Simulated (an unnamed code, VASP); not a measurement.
# PbSnF4: results and run times by method

The system is a periodic cell of composition PbSnF4. A relaxation of cell and atoms at the r²SCAN+rVV10 level (6 atoms, 4×4×4 k mesh) needed 85 s in the unnamed code, on 2 threads of an Arm Neoverse V1.

Starting cell: 6 atoms, edges of 7.427 Å, angles of 120.4°, 120.4° and 89.3°, 47.98 Å³ per atom. Relaxation of cell and atoms, computed with the unnamed code. Settings: plane waves to 500 eV with PAW; a 4×4×4 k mesh; no spin polarisation. r²SCAN+rVV10 took 85 s on 2 threads of an Arm Neoverse V1. Result: relaxed volume 48.12 Å³/atom, gap 3.24 eV.

The cell is the same as at the start above. Single point with forces, stress and fields on a grid, computed with VASP 6.6.1. Settings: plane waves to 600 eV with PAW (F, Pb_d, Sn_d); a 6×6×6 k mesh; no spin polarisation; PBEsol, with 1 MPI rank on an AMD EPYC (Zen 3). Result: gap 2.94 eV, pressure 0.0 GPa, largest force 0.014 eV/Å.

The r²SCAN+rVV10 run was launched with `dft run input.yaml --threads 2 --pin off --max-ram 2211MiB --backend cpu --events-out ev --progress --plain --runs-dir out`.

Times are wall-clock times, each measured once on a host shared with other jobs, which makes it rough. The unnamed code was a development build of December 2026, and later builds may differ in speed. Gaps are read on the k mesh, which can miss the band edges. The results hold for the settings shown, and need not be converged.
